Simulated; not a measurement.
C4H2BrFS: results and run times by method

C4H2BrFS (SMILES Fc1ccc(Br)s1) has 9 atoms, and is taken here as neutral and with spin multiplicity 1. A run at the CCSD(T)/def2-SVP level (130 basis functions) finished in 47 s, on 2 threads of an Intel Xeon at 2.7 GHz. Every run below took under a minute.

Neighbour distances include: C–Br 1.88 Å, C–S 1.75 Å, C–F 1.33 Å, C–C 1.36 to 1.43 Å. Single points, computed with an electronic-structure code. Each run used 2 threads of an Intel Xeon at 2.7 GHz.

Method   Basis                       Energy (hartree)  Correlation energy (hartree)  Wall time  Notes
MP2      def2-TZVPP (273 functions)  −3223.40823       −1.32182                      21 s       19 frozen orbitals
CCSD(T)  def2-SVP (130 functions)    −3222.46079       −1.12873                      47 s       19 frozen orbitals

No ratio is drawn from the two times, since the runs differ in settings.

Another geometry was used too. Neighbour distances include: C–Br 1.88 Å, C–S 1.73 to 1.74 Å, C–F 1.33 Å, C–C 1.36 to 1.41 Å. Single point, computed with an electronic-structure code. Settings: def2-SVP (130 functions); no search from other starts. r²SCAN-D4 took 3.6 s on 2 threads of an Intel Xeon at 2.7 GHz. Result: energy −3224.99827 hartree.

The CCSD(T)/def2-SVP run was launched with:
    dft run input.yaml --threads 2 --pin off --max-ram 4350MiB --events-out events.jsonl --progress --plain --runs-dir runs

Each time is the wall time of a single run on a host shared with other jobs, which makes it rough. The program was a development build of December 2026, and later builds may differ in speed. Unless noted, its times include a search for a lower state from other starts. The results hold for the settings shown, and need not be converged.
